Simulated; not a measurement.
# What HF and r²SCAN cost for C5H6Cl2

C5H6Cl2 (SMILES ClC=C1CC(Cl)C1) has 13 atoms, and is taken here as neutral and with spin multiplicity 1. A run at the r²SCAN-D4/def2-SVP level (136 basis functions) needed 1.8 s, on 4 threads of an Arm Neoverse V1.

Neighbour distances: C–Cl 1.73 to 1.78 Å, C–C 1.32 to 1.54 Å, C–H 1.08 to 1.09 Å. Single points, computed with an electronic-structure code. Each one ran with 4 threads of an Arm Neoverse V1.
- r²SCAN-D4 (def2-SVP, 136 functions; no search from other starts): 1.8 s; energy −1113.88915 hartree
- HF (STO-3G, 49 functions): 0.20 s; energy −1099.63706 hartree

No ratio is drawn from the two times, since the runs differ in settings.

The r²SCAN-D4/def2-SVP run was launched with `dft run input.yaml --threads 4 --pin off --max-ram 7830MiB --events-out events.jsonl --progress --plain --runs-dir runs`.

Times are wall-clock times, each measured once on a host shared with other jobs, which makes it rough. The times of the program are those of a development build of December 2026. Unless noted, its times include a search for a lower state from other starts. Results belong to these settings; their convergence is not shown here.
